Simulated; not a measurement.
The cost of calculations on BSiH6S

BSiH6S has 9 atoms, and is taken here with a charge of +1 and with spin multiplicity 1. A run at the CCSD(T)/def2-TZVPP level (199 basis functions) needed 43 s, on 2 threads of an Arm Neoverse V1. Every run below took under a minute.

Neighbour distances include: B–S 1.89 Å, B–Si 1.88 Å, S–H 1.35 Å, Si–H 1.48 Å. Single points, computed with an electronic-structure code. Settings: def2-TZVPP (199 functions). Each one ran with 2 threads of an Arm Neoverse V1.

Method     Energy (hartree)  Correlation energy (hartree)  HOMO–LUMO gap (eV)  Wall time  Notes
PBE-D4     −715.49180        –                             –                   2.2 s
r²SCAN-D4  −715.78491        –                             –                   4.8 s
B3LYP-D4   −715.91689        –                             –                   3.0 s
PBE0-D4    −715.56254        –                             6.15                2.9 s
ωB97M-V    −715.78131        –                             –                   11 s
CCSD(T)    −714.86290        −0.49004                      –                   43 s       11 frozen orbitals

With matching settings and hardware, r²SCAN-D4 took about 2.2 times as long as PBE-D4, ωB97M-V about 4.8 times and CCSD(T) about 19 times.

The CCSD(T) run was launched with:
    dft run in.yaml --threads 2 --pin off --events-out ev --progress --plain --max-ram 4352MiB

Times are wall-clock times, each measured once on a host shared with other jobs, which makes it rough. The program was a development build of December 2026, and later builds may differ in speed. Unless noted, its times include a search for a lower state from other starts. Results belong to these settings; their convergence is not shown here.
